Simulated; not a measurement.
# Cs3: results and run times by method

Cs3 has 3 atoms, and is taken here as neutral and with spin multiplicity 4, which need not be its ground state. A run at the CCSD(T)/def2-TZVPP level (108 basis functions) finished in 8.5 s, on 4 threads of an Arm Neoverse V2, building on an earlier run. Every run below took under ten seconds.

Neighbour distances: Cs–Cs 5.72 to 5.75 Å. Single points, run with an electronic-structure code. Settings: unrestricted; no search from other starts; core potential; started from an earlier run. Hardware for each run: 4 threads of an Arm Neoverse V2.

| Method | Basis | Energy (hartree) | Correlation energy (hartree) | Wall time | Notes |
| --- | --- | --- | --- | --- | --- |
| LDA | def2-TZVP (87 functions) | −60.22327 | – | 0.90 s |  |
| PBE | def2-TZVP (87 functions) | −60.44678 | – | 2.0 s |  |
| r²SCAN | def2-TZVP (87 functions) | −60.45348 | – | 4.8 s |  |
| CAM-B3LYP | def2-TZVP (87 functions) | −60.32853 | – | 2.7 s |  |
| r²SCAN0 | def2-TZVP (87 functions) | −60.40314 | – | 4.7 s |  |
| r²SCANh | def2-TZVP (87 functions) | −60.43326 | – | 4.7 s |  |
| MP2 | def2-TZVP (87 functions) | −59.88057 | −0.31822 | 0.60 s | no frozen orbitals |
| RPA@PBE | def2-TZVP (87 functions) | −60.05658 | −0.50441 | 2.6 s | no frozen orbitals |
| CCSD(T) | def2-TZVPP (108 functions) | −60.04242 | −0.48007 | 8.5 s | no frozen orbitals |

No ratio to PBE/def2-TZVP is drawn for the higher levels, because of different settings or a start from an earlier run.

The CCSD(T)/def2-TZVPP run was launched with `dft run in.yaml --threads 4 --pin off --events-out ev --progress --plain --max-ram 3916MiB`.

Times are wall-clock times, each measured once on a shared host, where other jobs can slow it. The program was a development build of December 2026, and later builds may differ in speed. Results belong to these settings; their convergence is not shown here.
